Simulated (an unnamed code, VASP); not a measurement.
# The cost of calculations on Mg2CdTe4

The system is a crystal of composition Mg2CdTe4. A run at the r²SCAN level (7 atoms, 5×5×5 k mesh) finished in 4.0 min in VASP, with 1 MPI rank on an Intel Xeon 6975P-C (Granite Rapids).

Cell: 7 atoms, space group I-4, edges of 6.035, 6.035 and 7.391 Å, angles of 65.9°, 65.9° and 90°, 31.40 Å³ per atom. Single point with forces and stress, run with VASP 6.6.1. Settings: plane waves to 520 eV with PAW (Cd, Mg, Te); a 5×5×5 k mesh; no spin polarisation. r²SCAN took 4.0 min with 1 MPI rank on an Intel Xeon 6975P-C (Granite Rapids). Result: no gap, pressure 4.8 GPa, largest force 0.767 eV/Å.

The forces show that the atoms are well away from equilibrium. The time of r²SCAN includes a first step with PBE, which took 68 s.

Another cell: 7 atoms, space group I-4, edges of 6.046, 6.046 and 7.482 Å, angles of 66.2°, 66.2° and 90°, 32.07 Å³ per atom. Single point with forces and stress, run with the unnamed code. Settings: plane waves to 420 eV with PAW; a 4×4×4 k mesh; no spin polarisation; PBE. Result: no gap, pressure 7.9 GPa, largest force 1.266 eV/Å.

The forces show that the atoms are well away from equilibrium.

Each step of the r²SCAN run was launched with `mpirun -np 1 vasp_std > vasp.out`.

Times are wall-clock times, each measured once on a host shared with other jobs, which makes it rough. The unnamed code was a development build of December 2026. The results hold for the settings shown, and need not be converged.
